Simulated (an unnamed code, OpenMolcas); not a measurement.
Timings for CH4MgS: LDA, CCSD(T) and more

CH4MgS (SMILES C[S][MgH]) has 7 atoms, and is taken here as neutral and with spin multiplicity 1. A run at the CCSD(T)/def2-QZVPP level (310 basis functions) took 17 s in the unnamed code, on one NVIDIA H100 GPU and 2 threads of an AMD EPYC 7R13 (Zen 3).

Neighbour distances: Mg–S 2.29 Å, C–S 1.83 Å, Mg–H 1.70 Å, C–H 1.09 Å. Single points, computed with the unnamed code.

Method      Basis                       Energy (hartree)  Correlation energy (hartree)  HOMO–LUMO gap (eV)  Dipole (D)  Wall time  Hardware                                            Notes
LDA         def2-TZVPP (161 functions)  −636.10510        –                             3.77                –           0.85 s     2 threads, AMD EPYC 7R13 (Zen 3)
revPBE-D4   def2-TZVPP (161 functions)  −638.70872        –                             3.93                –           1.2 s      2 threads, AMD EPYC 7R13 (Zen 3)
B97M-V      def2-TZVPP (161 functions)  −638.68567        –                             4.22                –           5.5 s      2 threads, AMD EPYC 7R13 (Zen 3)
r²SCAN-D4   def2-TZVPP (161 functions)  −638.74373        –                             4.49                1.31        2.8 s      2 threads, AMD EPYC 7R13 (Zen 3)                    also forces
HSE06-D4    def2-TZVPP (161 functions)  −638.51485        –                             4.94                –           2.0 s      2 threads, AMD EPYC 7R13 (Zen 3)
PBE0-D4     def2-TZVPP (161 functions)  −638.53076        –                             5.70                –           1.9 s      2 threads, AMD EPYC 7R13 (Zen 3)
r²SCANh-D4  def2-TZVPP (161 functions)  −638.73851        –                             5.13                –           3.1 s      2 threads, AMD EPYC 7R13 (Zen 3)
PBE-QIDH    def2-TZVPP (161 functions)  −638.40178        –                             –                   –           2.9 s      2 threads, AMD EPYC 7R13 (Zen 3)                    7 frozen orbitals
RPA@PBE     def2-TZVPP (161 functions)  −638.28699        −0.93658                      –                   –           2.3 s      2 threads, AMD EPYC 7R13 (Zen 3)                    7 frozen orbitals
CCSD(T)     def2-TZVPP (161 functions)  −638.00034        −0.61950                      –                   –           11 s       1 × NVIDIA H100 + 2 threads, AMD EPYC 7R13 (Zen 3)  7 frozen orbitals
CCSD(T)     def2-QZVPP (310 functions)  −638.09123        −0.68836                      –                   –           17 s       1 × NVIDIA H100 + 2 threads, AMD EPYC 7R13 (Zen 3)  7 frozen orbitals

On like hardware and at like settings, PBE0-D4/def2-TZVPP took about 1.6 times as long as revPBE-D4/def2-TZVPP, PBE-QIDH/def2-TZVPP about 2.4 times and RPA@PBE/def2-TZVPP about 1.9 times. No ratio to revPBE-D4/def2-TZVPP is drawn for r²SCAN-D4/def2-TZVPP, CCSD(T)/def2-TZVPP or CCSD(T)/def2-QZVPP, since the runs differ in hardware or settings.

Another geometry was used too. Neighbour distances: Mg–S 2.31 Å, C–S 1.82 Å, Mg–H 1.62 Å, C–H 1.09 to 1.10 Å. Single points, run with OpenMolcas 26.06. Hardware for each run: 1 thread of an Arm Neoverse V1.

Method  Basis                      Energy (hartree)  Correlation energy (hartree)  HOMO–LUMO gap (eV)  Dipole (D)  Notes
BP86    6-31G* (58 functions)      −638.80012        –                             2.58                2.39        also forces
B3LYP   6-31G* (58 functions)      −638.78815        –                             3.79                2.59        also forces
MP2     def2-TZVP (124 functions)  −637.91093        −0.54602                      –                   –           7 frozen orbitals
CCSD    def2-SVPD (100 functions)  −637.49612        −0.37766                      –                   –           7 frozen orbitals; Cholesky decomposition

On like hardware and at like settings, B3LYP/6-31G* took about as long as BP86/6-31G*. No ratio to BP86/6-31G* is drawn for MP2/def2-TZVP or CCSD/def2-SVPD, since the runs differ in settings.

The CCSD(T)/def2-QZVPP run was launched with:
    dft run in.yaml --threads 2 --pin off --events-out ev --progress --plain --max-ram 32768MiB --backend cuda --devices 0, --max-vram 18GiB

Each time is the wall time of a single run on a host shared with other jobs, which makes it rough. Other jobs may have used the GPU too. The unnamed code was a development build of December 2026, and later builds may differ in speed. Unless noted, its times include a search for a lower state from other starts. Results belong to these settings; their convergence is not shown here.
